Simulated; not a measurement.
# The cost of calculations on CH6AlSi

CH6AlSi has 9 atoms, and is taken here with a charge of −1 and with spin multiplicity 1. A run at the CCSD(T)/def2-TZVPPD level (235 basis functions) needed 63 s, on 2 threads of an Arm Neoverse V2.

Neighbour distances include: Si–C 1.79 Å, Al–C 1.84 Å, Si–H 1.50 to 1.52 Å, Al–H 1.62 to 1.63 Å. Single points, run with an electronic-structure code. Settings: def2-TZVPPD (235 functions). Each one ran with 2 threads of an Arm Neoverse V2.

| Method | Energy (hartree) | Correlation energy (hartree) | HOMO–LUMO gap (eV) | Wall time | Notes |
| --- | --- | --- | --- | --- | --- |
| PBE-D4 | −573.32110 | – | – | 2.8 s |  |
| r²SCAN-D4 | −573.58908 | – | – | 5.5 s |  |
| B3LYP-D4 | −573.73682 | – | – | 3.8 s |  |
| PBE0-D4 | −573.38064 | – | 4.29 | 3.6 s |  |
| ωB97M-V | −573.59321 | – | – | 12 s |  |
| CCSD(T) | −572.69346 | −0.47324 | – | 63 s | 11 frozen orbitals |

On like hardware and at like settings, r²SCAN-D4 took about 2.0 times as long as PBE-D4, ωB97M-V about 4.1 times and CCSD(T) about 22 times.

The CCSD(T) run was launched with `dft run in.yaml --threads 2 --pin off --events-out ev --progress --plain --max-ram 4352MiB`.

Each time is the wall time of a single run on a host shared with other jobs, which makes it rough. The times of the program are those of a development build of December 2026. Unless noted, its times include a search for a lower state from other starts. Results belong to these settings; their convergence is not shown here.
